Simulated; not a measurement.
# C2H8N2O2W: results and run times by method

C2H8N2O2W has 15 atoms, and is taken here as neutral and with spin multiplicity 3, which need not be its ground state. A run at the PBE0-D4/def2-TZVP level (274 basis functions) finished in 29 s, on 4 threads of an Arm Neoverse V2. Every run below took under a minute.

Neighbour distances include: W–O 1.93 Å, W–N 1.77 Å, C–N 1.42 Å, O–H 0.97 Å. Single points, run with an electronic-structure code. Settings: def2-TZVP (274 functions); unrestricted; no search from other starts; core potential. Each run used 4 threads of an Arm Neoverse V2.

| Method | Energy (hartree) | Wall time | Notes |
| --- | --- | --- | --- |
| PBE-D4 | −407.88326 | 9.0 s | started from an earlier run |
| r²SCAN-D4 | −408.07383 | 15 s | started from an earlier run |
| PBE0-D4 | −407.81755 | 29 s |  |

No ratio to PBE-D4 is drawn for r²SCAN-D4 or PBE0-D4, because of different settings or a start from an earlier run.

The PBE0-D4 run was launched with `dft run in.yaml --threads 4 --pin off --events-out ev --progress --plain --max-ram 4787MiB`.

Each time is the wall time of a single run on a host shared with other jobs, which makes it rough. The times of the program are those of a development build of December 2026. The results hold for the settings shown, and need not be converged.
